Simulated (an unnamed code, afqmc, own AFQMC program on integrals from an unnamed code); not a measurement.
# What PBE cost for Li2

Li2 has 2 atoms, and is taken here with a charge of −1 and with spin multiplicity 2.

Neighbour distances: Li–Li 3.12 Å. Single points, run with the unnamed code. Each run used 1 thread of an Arm Neoverse V2.

| Method | Basis | Energy (hartree) | Correlation energy (hartree) | Wall time | Notes |
| --- | --- | --- | --- | --- | --- |
| PBE | aug-cc-pVTZ (92 functions) | −14.97377 | – | 14 s | unrestricted |
| r²SCAN | aug-cc-pVTZ (92 functions) | −15.00879 | – | 40 s | unrestricted; also forces |
| HF | aug-cc-pVTZ (92 functions) | −14.88961 | – | 1.2 s | unrestricted |
| B3LYP | aug-cc-pVTZ (92 functions) | −15.03343 | – | 17 s | unrestricted |
| BHLYP | aug-cc-pVTZ (92 functions) | −15.01089 | – | 11 s | unrestricted |
| r²SCAN0 | aug-cc-pVTZ (92 functions) | −15.00877 | – | 25 s | unrestricted |
| B2PLYP | aug-cc-pVTZ (92 functions) | −14.98274 | – | 11 s | 2 frozen orbitals; unrestricted |
| RPA@PBE | aug-cc-pVTZ (92 functions) | −14.96265 | −0.08415 | 22 s | 2 frozen orbitals; unrestricted |
| CCSD | cc-pVTZ (60 functions) | −14.94257 | −0.06832 | 3.9 s | no frozen orbitals; restricted open-shell; no search from other starts; also forces |
| CCSDT(Q) | def2-SVPD (24 functions) | −14.90545 | −0.03280 | 21 s | no frozen orbitals; unrestricted; also forces |

No ratio to PBE/aug-cc-pVTZ is drawn for the higher levels, because of different settings or searches for a lower state. The highest filled level lies above zero in at least one run, where the extra charge is then held only by the finite basis. ⟨S²⟩ of the unrestricted determinant reaches 1.31, against 0.75 for a pure spin state. The T1 diagnostic reaches 0.093, so coupled cluster is less dependable here than usual.

The geometry is the same as above. Single point, computed with afqmc (an in-house AFQMC program). Settings: aug-cc-pVDZ (46 functions); restricted open-shell; 3 correlated electrons; integrals made beforehand; AFQMC/HF (phaseless, with the HF trial state; statistical error 0.71 millihartree). Result: energy −14.91075 hartree.

The AFQMC/HF/aug-cc-pVDZ run was launched with `afqmc ham --method phaseless --trial hf --walkers 120 --populations 1 --least-time 40 --time-step 0.005 --steps-per-block 20 --equilibration-blocks 112 --max-blocks 600 --target-error 0.00063 --factor-cut 1e-05 --start spin_pure --seed 1162 --taylor-order 6`.

Each time is the wall time of a single run on a shared host, where other jobs can slow it. The times of the unnamed code are those of a development build of December 2026. Unless noted, its times include a search for a lower state from other starts. The results hold for the settings shown, and need not be converged.
